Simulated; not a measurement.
# BaSe2: results and run times by method

BaSe2 has 3 atoms, and is taken here as neutral and with spin multiplicity 3, which need not be its ground state. A run at the PBE0-D4/def2-TZVPD level (154 basis functions) finished in 97 s, on 4 threads of an Arm Neoverse N1. Every run below took under five minutes.

Neighbour distances: Ba–Se 2.85 Å. Single points, computed with an electronic-structure code. Settings: def2-TZVPD (154 functions); unrestricted; no search from other starts; core potential. Each one ran with 4 threads of an Arm Neoverse N1.
- PBE-D4 (started from an earlier run): 15 s; energy −4827.94731 hartree
- r²SCAN-D4 (started from an earlier run): 72 s; energy −4828.63092 hartree
- PBE0-D4: 97 s; energy −4828.06999 hartree

No ratio to PBE-D4 is drawn for r²SCAN-D4 or PBE0-D4, because of different settings or a start from an earlier run.

The PBE0-D4 run was launched with `dft run in.yaml --threads 4 --pin off --events-out ev --progress --plain --max-ram 3916MiB`.

Each time is the wall time of a single run on a shared host, where other jobs can slow it. The times of the program are those of a development build of December 2026. Results belong to these settings; their convergence is not shown here.
